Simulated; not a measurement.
# The cost of calculations on C3H9B2Br

C3H9B2Br (SMILES CCB(C)BBr) has 15 atoms, and is taken here as neutral and with spin multiplicity 1. A run at the CCSD(T)/def2-SVP level (147 basis functions) finished in 32 s, on 4 threads of an Arm Neoverse V1. Every run below took under a minute.

Neighbour distances include: B–Br 1.93 Å, C–C 1.53 Å, B–C 1.58 Å, B–B 1.68 Å. Single points, run with an electronic-structure code. Each one ran with 4 threads of an Arm Neoverse V1.

| Method | Basis | Energy (hartree) | Correlation energy (hartree) | Wall time | Notes |
| --- | --- | --- | --- | --- | --- |
| MP2 | def2-TZVPP (329 functions) | −2741.71113 | −0.99876 | 8.4 s | 14 frozen orbitals |
| CCSD(T) | def2-SVP (147 functions) | −2741.13642 | −0.91838 | 32 s | 14 frozen orbitals |

No cost ratio is given, since the runs differ in settings.

Another geometry was used too. Neighbour distances include: B–Br 1.88 Å, C–C 1.53 Å, B–C 1.59 Å, B–B 1.65 Å. Single point, run with an electronic-structure code. Settings: def2-SVP (147 functions); no search from other starts. r²SCAN-D4 took 1.9 s on 4 threads of an Arm Neoverse V1. Result: energy −2743.05105 hartree.

The CCSD(T)/def2-SVP run was launched with `dft run input.yaml --threads 4 --pin off --max-ram 7830MiB --events-out events.jsonl --progress --plain --runs-dir runs`.

Each time is the wall time of a single run on a shared host, where other jobs can slow it. The times of the program are those of a development build of December 2026. Unless noted, its times include a search for a lower state from other starts. The results hold for the settings shown, and need not be converged.
